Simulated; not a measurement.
# The cost of calculations on C6H4F2

C6H4F2 has 12 atoms, and is taken here with a charge of −1 and with spin multiplicity 2. A run at the PBE0-DH/aug-cc-pVDZ level (220 basis functions) took 7.2 min, on 2 threads of an AMD EPYC 7R13 (Zen 3). Every run below took under ten minutes.

Neighbour distances: C–F 1.34 Å, C–C 1.38 to 1.39 Å, C–H 1.08 Å. Single point, run with an electronic-structure code. Settings: aug-cc-pVDZ (220 functions); unrestricted. B97 took 5.2 min on 2 threads of an AMD EPYC 7R13 (Zen 3). Result: energy −430.61047 hartree.

Another geometry was used too. Neighbour distances: C–F 1.16 to 1.41 Å, C–C 1.25 to 1.61 Å, C–H 1.15 to 1.32 Å. The geometry need not be a minimum. Single point, run with an electronic-structure code. Settings: aug-cc-pVDZ (220 functions); unrestricted. PBE0-DH (8 frozen orbitals) took 7.2 min on 2 threads of an AMD EPYC 7R13 (Zen 3). Result: energy −430.07356 hartree.

The PBE0-DH run was launched with `dft run in.yaml --threads 2 --pin off --events-out ev --progress --plain --max-ram 22528MiB --backend cpu`.

Times are wall-clock times, each measured once on a host shared with other jobs, which makes it rough. The program was a development build of December 2026, and later builds may differ in speed. Unless noted, its times include a search for a lower state from other starts. The results hold for the settings shown, and need not be converged.
